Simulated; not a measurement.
# Timings for CH4FInSi: HF and r²SCAN

CH4FInSi (SMILES C[SiH-][In+][F]) has 8 atoms, and is taken here as neutral and with spin multiplicity 3, which need not be its ground state. A run at the r²SCAN-D4/def2-SVP level (92 basis functions) finished in 5.7 s, on 1 thread of an Intel Xeon Platinum 8259CL (Cascade Lake). Every run below took under ten seconds.

Neighbour distances include: In–Si 2.99 Å, In–F 2.09 Å, Si–C 1.92 Å, Si–H 1.48 Å. Single points, run with an electronic-structure code. Settings: unrestricted. Each one ran with 1 thread of an Intel Xeon Platinum 8259CL (Cascade Lake).

| Method | Basis | Energy (hartree) | Wall time | Notes |
| --- | --- | --- | --- | --- |
| r²SCAN-D4 | def2-SVP (92 functions) | −619.72642 | 5.7 s | no search from other starts; core potential |
| HF | STO-3G (50 functions) | −6106.13187 | 6.0 s |  |

No cost ratio is given, since the runs differ in settings.

The r²SCAN-D4/def2-SVP run was launched with `dft run input.yaml --threads 1 --pin off --max-ram 2610MiB --events-out events.jsonl --progress --plain --runs-dir runs`.

Each time is the wall time of a single run on a shared host, where other jobs can slow it. The program was a development build of December 2026, and later builds may differ in speed. Unless noted, its times include a search for a lower state from other starts. Results belong to these settings; their convergence is not shown here.
